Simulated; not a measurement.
# What HF and r²SCAN cost for CH4AlBNa

CH4AlBNa has 8 atoms, and is taken here as neutral and with spin multiplicity 2. A run at the r²SCAN-D4/def2-SVP level (81 basis functions) took 6.6 s, on 1 thread of an Arm Neoverse V1. Every run below took under ten seconds.

Neighbour distances include: Na–Al 2.82 Å, Al–C 2.01 Å, Na–C 2.72 Å, B–C 1.37 Å. Single points, computed with an electronic-structure code. Settings: unrestricted. Each one ran with 1 thread of an Arm Neoverse V1.
- r²SCAN-D4 (def2-SVP, 81 functions; no search from other starts): 6.6 s; energy −469.72326 hartree
- HF (STO-3G, 32 functions): 0.34 s; energy −462.79786 hartree

No ratio is drawn from the two times, since the runs differ in settings. ⟨S²⟩ of the unrestricted determinant reaches 0.95, against 0.75 for a pure spin state.

The r²SCAN-D4/def2-SVP run was launched with `dft run input.yaml --threads 1 --pin off --max-ram 2610MiB --events-out events.jsonl --progress --plain --runs-dir runs`.

Times are wall-clock times, each measured once on a shared host, where other jobs can slow it. The program was a development build of December 2026, and later builds may differ in speed. Unless noted, its times include a search for a lower state from other starts. The results hold for the settings shown, and need not be converged.
